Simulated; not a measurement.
# Timings for Ga47N47S: PBE, HSE06 and more

The system is a supercell of composition Ga47N47S with a charge of −2 per cell. A run at the HSE06 level (95 atoms, 1×1×1 shifted k mesh) needed 29 s, on one NVIDIA H100 GPU and 4 threads of an AMD EPYC 7R13 (Zen 3), building on an earlier run. Every run below took under a minute.

Cell: 95 atoms, edges of 11.150, 11.150 and 10.487 Å, angles of 90°, 90° and 120°, 11.88 Å³ per atom. Single points with forces, run with an electronic-structure code. Settings: a 1×1×1 shifted k mesh; no spin polarisation. Hardware for each run: one NVIDIA H100 GPU and 4 threads of an AMD EPYC 7R13 (Zen 3).

| Method | Basis | Gap (eV) | Largest force (eV/Å) | Wall time | Notes |
| --- | --- | --- | --- | --- | --- |
| PBE | PAW (an earlier set), 420 eV | 2.30 | 0.015 | 2.0 s | started from an earlier run |
| r²SCAN | PAW (an earlier set), 500 eV | 2.68 | 0.384 | 4.2 s |  |
| HSE06 | PAW (an earlier set), 420 eV | 3.54 | 0.372 | 29 s | started from an earlier run; also populations and analysis of states |

No ratio to PBE is drawn for r²SCAN or HSE06, since the runs differ in settings. The gap is 1.24 eV wider with HSE06 than with PBE.

Times are wall-clock times, each measured once on a shared host, where other jobs can slow it. Other jobs may have used the GPU too. The program was a development build of December 2026, and later builds may differ in speed. Gaps lie between the cell's highest filled and lowest empty level on the k mesh. The results hold for the settings shown, and need not be converged.
